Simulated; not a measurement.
# What r²SCAN and CCSD(T) cost for GaAlSiH2O

GaAlSiH2O has 6 atoms, and is taken here with a charge of +1 and with spin multiplicity 2. A run at the CCSD(T)/def2-SVP level (92 basis functions) finished in 14 s, on 2 threads of an Arm Neoverse V2. Every run below took under a minute.

Neighbour distances: Ga–O 1.94 Å, Al–Si 2.41 Å, Al–O 1.65 Å, Si–H 1.49 Å. Single points, run with an electronic-structure code. Settings: unrestricted. Hardware for each run: 2 threads of an Arm Neoverse V2.

| Method | Basis | Energy (hartree) | Correlation energy (hartree) | Wall time | Notes |
| --- | --- | --- | --- | --- | --- |
| MP2 | def2-TZVPP (191 functions) | −2530.59103 | −0.58053 | 15 s | 20 frozen orbitals |
| CCSD(T) | def2-SVP (92 functions) | −2530.01172 | −0.53306 | 14 s | 20 frozen orbitals |

No cost ratio is given, since the runs differ in settings.

Another geometry was used too. Neighbour distances: Ga–O 1.99 Å, Al–Si 2.41 Å, Al–O 1.63 Å, Si–H 1.48 Å. Single point, run with an electronic-structure code. Settings: def2-SVP (92 functions); unrestricted; no search from other starts. r²SCAN-D4 took 3.6 s on 2 threads of an Arm Neoverse V2. Result: energy −2532.41605 hartree.

The CCSD(T)/def2-SVP run was launched with `dft run input.yaml --threads 2 --pin off --max-ram 4350MiB --events-out events.jsonl --progress --plain --runs-dir runs`.

Each time is the wall time of a single run on a host shared with other jobs, which makes it rough. The program was a development build of December 2026, and later builds may differ in speed. Unless noted, its times include a search for a lower state from other starts. Results belong to these settings; their convergence is not shown here.
